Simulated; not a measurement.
# Ga34PN36 at 3 levels of theory: results, times and hardware

The system is a supercell of composition Ga34PN36 with a charge of +1 per cell. A run at the HSE06 level (71 atoms, 1×1×1 shifted k mesh) needed 2.4 min, on one NVIDIA H100 GPU and 4 threads of an AMD EPYC 7R13 (Zen 3), building on an earlier run.

Cell: 71 atoms, edges of 9.656, 9.656 and 10.487 Å, angles of 90°, 90° and 120°, 11.93 Å³ per atom. Single points with forces, run with an electronic-structure code. Settings: spin-polarised; total moment held. Each run used one NVIDIA H100 GPU and 4 threads of an AMD EPYC 7R13 (Zen 3).
- PBE (plane waves to 420 eV with PAW (an earlier set); 2×2×2 shifted mesh; started from an earlier run; also populations, field gradients and analysis of states): 54 s; gap 0.35 eV, largest force 0.108 eV/Å, net moment 2.00 μB
- r²SCAN (plane waves to 500 eV with PAW (an earlier set); 2×2×2 shifted mesh): 52 s; gap 0.51 eV, largest force 0.308 eV/Å, net moment 2.00 μB
- HSE06 (plane waves to 420 eV with PAW (an earlier set); 1×1×1 shifted mesh; started from an earlier run; also populations, field gradients and analysis of states): 2.4 min; gap 1.08 eV, largest force 0.378 eV/Å, net moment 2.00 μB

No ratio to PBE is drawn for r²SCAN or HSE06, since the runs differ in settings. At one k point in this cell, the results of HSE06 may be off. A busy host probably lengthened the run of r²SCAN.

Times are wall-clock times, each measured once on a shared host, where other jobs can slow it. Other jobs may have used the GPU too. The program was a development build of December 2026, and later builds may differ in speed. With spin, its times can include a search for a lower state. Gaps lie between the cell's highest filled and lowest empty level on the k mesh. The 1×1×1 mesh is coarse, and a denser one would cost more. Results belong to these settings; their convergence is not shown here.
